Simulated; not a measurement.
# The cost of calculations on C12H24Cl3MnO3

C12H24Cl3MnO3 has 43 atoms, and is taken here with a charge of −1 and with spin multiplicity 4, which need not be its ground state. A run at the PBE0-D4/def2-TZVP level (765 basis functions) needed 29 s, on one NVIDIA H100 GPU and 2 threads of an AMD EPYC 7R13 (Zen 3).

Neighbour distances include: Mn–Cl 2.23 to 2.29 Å, Mn–O 2.07 to 2.35 Å, C–O 1.44 to 1.46 Å, C–C 1.52 to 1.55 Å. Single points, run with an electronic-structure code. Settings: def2-TZVP (765 functions); unrestricted; no search from other starts; density fitting. Each one ran with one NVIDIA H100 GPU and 2 threads of an AMD EPYC 7R13 (Zen 3).
- PBE-D4 (started from an earlier run): 20 s; energy −3227.86780 hartree
- r²SCAN-D4 (started from an earlier run): 17 s; energy −3229.01984 hartree
- PBE0-D4: 29 s; energy −3228.06633 hartree

No ratio to PBE-D4 is drawn for r²SCAN-D4 or PBE0-D4, because of different settings or a start from an earlier run. The highest filled level lies above zero in at least one run, where the extra charge is then held only by the finite basis. ⟨S²⟩ of the unrestricted determinant reaches 4.17, against 3.75 for a pure spin state.

The PBE0-D4 run was launched with `dft run in.yaml --threads 2 --pin off --events-out ev --progress --plain --max-ram 22528MiB --backend cuda --devices 0, --max-vram 18GiB`.

Times are wall-clock times, each measured once on a shared host, where other jobs can slow it. Other jobs may have used the GPU too. The times of the program are those of a development build of December 2026. Results belong to these settings; their convergence is not shown here.
